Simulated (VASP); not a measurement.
What LDA and r²SCAN cost for ScIr3B2

The system is a crystal of composition ScIr3B2. A run at the r²SCAN level (6 atoms, 8×8×11 k mesh) finished in 6.7 min in VASP, with 1 MPI rank on an Intel Xeon Platinum 8259CL (Cascade Lake).

Cell: 6 atoms, space group P6/mmm, edges of 5.430, 5.430 and 3.044 Å, angles of 90°, 90° and 120°, 12.95 Å³ per atom. Single points with forces and stress, computed with VASP 6.6.1. Settings: no spin polarisation.

Method  Basis                       k mesh  Gap (eV)  Pressure (GPa)  Wall time  Hardware
LDA     PAW (B, Ir, Sc_sv), 500 eV  5×5×8   none      −7.8            1.7 min    1 MPI rank, Intel Xeon Platinum 8259CL (Cascade Lake)
PBEsol  PAW (B, Ir, Sc_sv), 500 eV  5×5×8   none      −3.6            51 s       1 MPI rank, AMD EPYC 7R13 (Zen 3)
r²SCAN  PAW (B, Ir, Sc_sv), 520 eV  8×8×11  none      0.0             6.7 min    1 MPI rank, Intel Xeon Platinum 8259CL (Cascade Lake)

No ratio to LDA is drawn for r²SCAN, since the runs differ in settings. The time of r²SCAN includes a first step with PBE, which took 99 s. A busy host probably lengthened the run of PBEsol.

Each step of the r²SCAN run was launched with:
    mpirun -np 1 vasp_std > vasp.out

Each time is the wall time of a single run on a shared host, where other jobs can slow it. The results hold for the settings shown, and need not be converged.
